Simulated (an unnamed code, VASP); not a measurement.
What PBE and HSE06 cost for LaScN2

The system is a crystal of composition LaScN2. A run at the HSE06 level (4 atoms, 6×6×4 k mesh) took 53 min in VASP, with 4 MPI ranks on an Intel Xeon Platinum 8259CL (Cascade Lake).

Cell: 4 atoms, space group P4/mmm, edges of 3.528, 3.528 and 4.953 Å, angles of 90°, 15.41 Å³ per atom. Single points with forces and stress, computed with VASP 6.6.1. Settings: a 6×6×4 k mesh; no spin polarisation.

Method  Basis                       Gap (eV)  Pressure (GPa)  Wall time  Hardware
PBE     PAW (La, N, Sc_sv), 600 eV  none      0.5             35 s       1 MPI rank, Intel Xeon
r²SCAN  PAW (La, N, Sc_sv), 520 eV  none      −0.2            5.2 min    1 MPI rank, Intel Xeon Platinum 8488C (Sapphire Rapids)
HSE06   PAW (La, N, Sc_sv), 520 eV  0.21      −0.9            53 min     4 MPI ranks, Intel Xeon Platinum 8259CL (Cascade Lake)

No ratio to PBE is drawn for r²SCAN or HSE06, since the runs differ in hardware and settings. The times of r²SCAN and HSE06 include a first step with PBE, which took 58 s and 33 s.

The cell is the same as above. Single points with forces and stress, computed with the unnamed code. Settings: no spin polarisation.

Method  Basis        k mesh  Gap (eV)  Pressure (GPa)  Notes
PBE     PAW, 420 eV  8×8×6   none      0.7             also bands on a path
r²SCAN  PAW, 500 eV  6×6×4   none      −0.1
HSE06   PAW, 420 eV  6×6×4   0.20      −0.9            also bands on a path

No ratio to PBE is drawn for r²SCAN or HSE06, since the runs differ in hardware or settings.

Starting cell: 4 atoms, space group P4/mmm, edges of 3.536, 3.536 and 4.954 Å, angles of 90°, 15.49 Å³ per atom. Relaxation of cell and atoms, computed with VASP 6.6.1. Settings: plane waves to 660 eV with PAW (La, N, Sc_sv); a 6×6×6 k mesh; no spin polarisation. r²SCAN took 16 min with 1 MPI rank on an Intel Xeon. Result: relaxed volume 15.41 Å³/atom, no gap.

The time of r²SCAN includes a first relaxation with PBE, which took 2.6 min.

Each step of the HSE06 (VASP) run was launched with:
    mpirun -np 4 vasp_std > vasp.out

Each time is the wall time of a single run on a host shared with other jobs, which makes it rough. Gaps are read on the k mesh, which can miss the band edges. The results hold for the settings shown, and need not be converged.
